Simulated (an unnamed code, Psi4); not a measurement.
GeH3O: results and run times by method

GeH3O has 5 atoms, and is taken here with a charge of +1 and with spin multiplicity 1. A run at the SC-NEVPT2(8,5)/6-31G* level (56 basis functions) took 3.4 s in the unnamed code, on 1 thread of an Arm Neoverse V2.

Neighbour distances: Ge–O 1.79 Å, Ge–H 1.55 to 1.56 Å, O–H 0.96 Å. Single points, computed with the unnamed code. Settings: STO-3G (26 functions). Each one ran with 1 thread of an Arm Neoverse V1.

Method    Energy (hartree)  Correlation energy (hartree)  Wall time  Notes
PBE       −2128.28420       –                             1.6 s
SVWN5     −2124.80977       –                             1.1 s
r²SCAN    −2128.78976       –                             3.3 s
HF        −2127.07591       –                             0.18 s
B3LYP     −2128.72854       –                             1.5 s
HSE06     −2128.44984       –                             1.6 s
PBE0      −2128.45567       –                             1.3 s
B2PLYP    −2128.32156       –                             2.0 s      10 frozen orbitals
MP2       −2127.17726       −0.10135                      0.22 s     10 frozen orbitals
RPA@PBE   −2127.26011       −0.25408                      3.6 s      10 frozen orbitals
CCSD(T)   −2127.21654       −0.14063                      0.28 s     10 frozen orbitals
CCSDT     −2127.21732       −0.14141                      0.89 s     10 frozen orbitals
CCSDT(Q)  −2127.21721       −0.14130                      0.97 s     10 frozen orbitals
CCSDTQ    −2127.21686       −0.14095                      27 s       10 frozen orbitals
full CI   −2127.21681       –                             2.2 min    10 frozen orbitals

With matching settings and hardware, PBE0 took about 0.80 times as long as PBE, B2PLYP about 1.3 times and full CI about 80 times. A ratio under one can come from fewer iterations or a quieter host. No ratio to PBE is drawn for some of the others, because of different settings, searches for a lower state or a very short run. CCSDTQ lies 0.32 millihartree below CCSD(T).

The geometry is the same as above. Single points, computed with Psi4 1.11. Settings: cc-pVTZ (115 functions).

Method  Energy (hartree)  Correlation energy (hartree)  HOMO–LUMO gap (eV)  Notes
PBE     −2153.36659       –                             2.95                also forces
M06-L   −2153.69977       –                             3.30
HF      −2151.72280       –                             12.05               also forces
PBE0    −2153.41322       –                             5.25
MP2     −2152.15047       −0.42767                      –                   10 frozen orbitals

No ratio to PBE is drawn for M06-L, PBE0 or MP2, since the runs differ in hardware and settings.

Neighbour distances: Ge–O 1.79 Å, Ge–H 1.55 to 1.56 Å, O–H 0.96 Å. Single points, computed with the unnamed code. Each run used 1 thread of an Arm Neoverse V2.

Method          Basis                   Energy (hartree)  HOMO–LUMO gap (eV)  Wall time  Notes
PBE             cc-pVDZ (56 functions)  −2153.26408       2.90                0.78 s
SC-NEVPT2(8,5)  6-31G* (56 functions)   −2151.60026       –                   3.4 s      frozen core

No cost ratio is given, since the runs differ in settings.

The SC-NEVPT2(8,5)/6-31G* run was launched with:
    dft run in.yaml --threads 1 --pin off --events-out ev --progress --plain --max-ram 2393MiB

Times are wall-clock times, each measured once on a shared host, where other jobs can slow it. The times of the unnamed code are those of a development build of December 2026. Unless noted, its times include a search for a lower state from other starts. The results hold for the settings shown, and need not be converged.
